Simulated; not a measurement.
# Si12CN16: results and run times by method

The system is a supercell of composition Si12CN16 with a charge of −1 per cell. A run at the HSE06 level (29 atoms, 1×1×1 shifted k mesh) needed 16 s, on 8 threads of an Intel Xeon Platinum 8488C (Sapphire Rapids), building on an earlier run. Every run below took under a minute.

Cell: 29 atoms, edges of 7.663, 7.663 and 5.852 Å, angles of 90°, 90° and 120°, 10.26 Å³ per atom. Single points with forces, run with an electronic-structure code. Settings: a 1×1×1 shifted k mesh; spin-polarised; total moment held. Each one ran with 8 threads of an Intel Xeon Platinum 8488C (Sapphire Rapids).

| Method | Basis | Gap (eV) | Largest force (eV/Å) | Net moment (μB) | Wall time | Notes |
| --- | --- | --- | --- | --- | --- | --- |
| PBE | PAW (an earlier set), 550 eV | 1.32 | 0.028 | 1.00 | 2.4 s |  |
| r²SCAN | PAW (an earlier set), 500 eV | 2.02 | 0.233 | 1.00 | 4.1 s |  |
| HSE06 | PAW (an earlier set), 420 eV | 2.92 | 0.509 | 1.00 | 16 s | started from an earlier run; also populations, field gradients and analysis of states |

No ratio to PBE is drawn for r²SCAN or HSE06, since the runs differ in settings.

The HSE06 run was launched with `dft run input.yaml --threads 8 --pin off --max-ram 18841MiB --backend cpu --events-out ev --progress --plain --runs-dir out`.

Each time is the wall time of a single run on a host shared with other jobs, which makes it rough. The times of the program are those of a development build of December 2026. With spin, its times can include a search for a lower state. Gaps lie between the cell's highest filled and lowest empty level on the k mesh. The 1×1×1 mesh is coarse, and a denser one would cost more. Results belong to these settings; their convergence is not shown here.
